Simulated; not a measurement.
Si2H3OCl at 6 levels of theory: results, times and hardware

Si2H3OCl has 7 atoms, and is taken here as neutral and with spin multiplicity 1. A run at the CCSD(T)/def2-TZVPP level (199 basis functions) finished in 70 s, on 2 threads of an Arm Neoverse V1. Every run below took under five minutes.

Neighbour distances include: Si–Cl 2.21 Å, Si–Si 2.33 Å, Si–O 1.92 Å, Si–H 1.68 to 1.77 Å. Single points, computed with an electronic-structure code. Settings: def2-TZVPP (199 functions). Hardware for each run: 2 threads of an Arm Neoverse V1.

Method     Energy (hartree)  Correlation energy (hartree)  HOMO–LUMO gap (eV)  Wall time  Notes
PBE-D4     −1115.70536       –                             –                   2.7 s
r²SCAN-D4  −1116.13284       –                             –                   6.5 s
B3LYP-D4   −1116.32250       –                             –                   3.9 s
PBE0-D4    −1115.78744       –                             3.90                4.2 s
ωB97M-V    −1116.17126       –                             –                   14 s
CCSD(T)    −1114.74129       −0.74698                      –                   70 s       16 frozen orbitals

With matching settings and hardware, r²SCAN-D4 took about 2.5 times as long as PBE-D4, ωB97M-V about 5.1 times and CCSD(T) about 26 times.

The CCSD(T) run was launched with:
    dft run in.yaml --threads 2 --pin off --events-out ev --progress --plain --max-ram 4352MiB

Times are wall-clock times, each measured once on a shared host, where other jobs can slow it. The times of the program are those of a development build of December 2026. Unless noted, its times include a search for a lower state from other starts. Results belong to these settings; their convergence is not shown here.
